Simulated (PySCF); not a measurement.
# C5H9N: results and run times by method

C5H9N (SMILES C=CN1CCC1) has 15 atoms, and is taken here as neutral and with spin multiplicity 1. An NMR calculation at the PBE0/pcSseg-1 level (147 basis functions) finished in 26 s in PySCF, on 1 thread of an Arm Neoverse N1.

Neighbour distances: C–N 1.37 to 1.45 Å, C–C 1.33 to 1.54 Å, C–H 1.07 to 1.10 Å. NMR calculations, run with PySCF 2.14.0 (with in-house routines). Settings: density fitting. Hardware for each run: 1 thread of an Arm Neoverse N1.
- LDA (6-311G**, 162 functions; continuum solvent, chloroform): 14 s; mean C shielding 115.7 ppm, mean H shielding 27.83 ppm, HOMO–LUMO gap 4.47 eV
- KT2 (pcSseg-1, 147 functions): 39 s; mean C shielding 117.4 ppm, mean H shielding 27.95 ppm, HOMO–LUMO gap 4.59 eV
- PBE0 (pcSseg-1, 147 functions): 26 s; mean C shielding 116.5 ppm, mean H shielding 28.08 ppm, HOMO–LUMO gap 6.60 eV

On like hardware and at like settings, PBE0/pcSseg-1 took about 0.68 times as long as KT2/pcSseg-1. A ratio under one can come from fewer iterations or a quieter host.

Times are wall-clock times, each measured once on a shared host, where other jobs can slow it. The results hold for the settings shown, and need not be converged.
